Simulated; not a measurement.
# How long does CCSD(T) take for C4H2ClFO2?

C4H2ClFO2 (SMILES FC1=COC=C(Cl)O1) has 10 atoms, and is taken here as neutral and with spin multiplicity 1. A run at the CCSD(T)/def2-SVP level (126 basis functions) finished in 38 s, on 2 threads of an AMD EPYC 7R43 (Zen 3). Every run below took under a minute.

Neighbour distances include: C–Cl 1.72 Å, C–F 1.32 Å, C–O 1.37 to 1.39 Å, C–C 1.33 to 1.34 Å. Single points, run with an electronic-structure code. Each run used 2 threads of an AMD EPYC 7R43 (Zen 3).
- MP2 (def2-TZVPP, 287 functions; 12 frozen orbitals): 16 s; energy −862.88642 hartree, correlation energy −1.50464 hartree
- CCSD(T) (def2-SVP, 126 functions; 12 frozen orbitals): 38 s; energy −861.99797 hartree, correlation energy −1.25886 hartree

No ratio is drawn from the two times, since the runs differ in settings.

Another geometry was used too. Neighbour distances include: C–Cl 1.70 Å, C–F 1.33 Å, C–O 1.38 to 1.39 Å, C–C 1.32 to 1.33 Å. Single point, run with an electronic-structure code. Settings: def2-SVP (126 functions); no search from other starts. r²SCAN-D4 took 2.8 s on 2 threads of an AMD EPYC 7R43 (Zen 3). Result: energy −863.35064 hartree.

The CCSD(T)/def2-SVP run was launched with `dft run input.yaml --threads 2 --pin off --max-ram 4350MiB --events-out events.jsonl --progress --plain --runs-dir runs`.

Times are wall-clock times, each measured once on a host shared with other jobs, which makes it rough. The times of the program are those of a development build of December 2026. Unless noted, its times include a search for a lower state from other starts. Results belong to these settings; their convergence is not shown here.
